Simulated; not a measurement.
# Timings for C5H5BN2: HF and r²SCAN

C5H5BN2 (SMILES Bc1c[nH]nc1C#C) has 13 atoms, and is taken here as neutral and with spin multiplicity 1. A run at the r²SCAN-D4/def2-SVP level (137 basis functions) needed 8.1 s, on 2 threads of an Intel Xeon at 2.5 GHz (Skylake/Cascade Lake). Every run below took under ten seconds.

Neighbour distances include: N–N 1.33 Å, C–N 1.32 to 1.34 Å, C–C 1.20 to 1.44 Å, B–C 1.52 Å. Single points, run with an electronic-structure code. Each run used 2 threads of an Intel Xeon at 2.5 GHz (Skylake/Cascade Lake).
- r²SCAN-D4 (def2-SVP, 137 functions; no search from other starts): 8.1 s; energy −327.35563 hartree, HOMO–LUMO gap 3.96 eV
- HF (STO-3G, 45 functions): 1.8 s; energy −321.66040 hartree

No ratio is drawn from the two times, since the runs differ in settings.

The r²SCAN-D4/def2-SVP run was launched with `dft run input.yaml --threads 2 --pin off --max-ram 5220MiB --events-out events.jsonl --progress --plain --runs-dir runs`.

Times are wall-clock times, each measured once on a shared host, where other jobs can slow it. The program was a development build of December 2026, and later builds may differ in speed. Unless noted, its times include a search for a lower state from other starts. The results hold for the settings shown, and need not be converged.
